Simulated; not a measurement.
# The cost of calculations on MgZn15O16

The system is a periodic cell of composition MgZn15O16. A run at the HSE06 level (128 atoms, 1×1×1 k mesh) took 66 s, on one NVIDIA GB300 GPU and 8 threads of an Arm Neoverse V2. Every run below took under five minutes.

Cell: 128 atoms, space group C2, edges of 12.056 Å, angles of 60°, 9.68 Å³ per atom. Single point with forces, populations and analysis of states, computed with an electronic-structure code. Settings: plane waves to 420 eV with PAW; a 1×1×1 k mesh; no spin polarisation. HSE06 took 66 s on one NVIDIA GB300 GPU and 8 threads of an Arm Neoverse V2. Result: gap 2.88 eV, largest force 0.087 eV/Å.

Starting cell: 128 atoms, space group P1, edges of 12.055 Å, angles of 60°, 9.68 Å³ per atom. Relaxation of the atoms and part of the cell, computed with an electronic-structure code. Further output: populations. Settings: plane waves to 420 eV with PAW; a 1×1×1 shifted k mesh; no spin polarisation. PBEsol took 7.3 s on one NVIDIA GB300 GPU and 8 threads of an Arm Neoverse V2. Result: relaxed volume 9.68 Å³/atom, gap 2.38 eV.

The HSE06 run was launched with `dft run in.yaml --threads 8 --pin off --max-ram 118750MiB --runs-dir r --events-out ev --progress --plain --backend cuda --devices 0,`.

Times are wall-clock times, each measured once on a shared host, where other jobs can slow it. Other jobs may have used the GPU too. The times of the program are those of a development build of December 2026. Gaps are read on the k mesh, which can miss the band edges. Results belong to these settings; their convergence is not shown here.
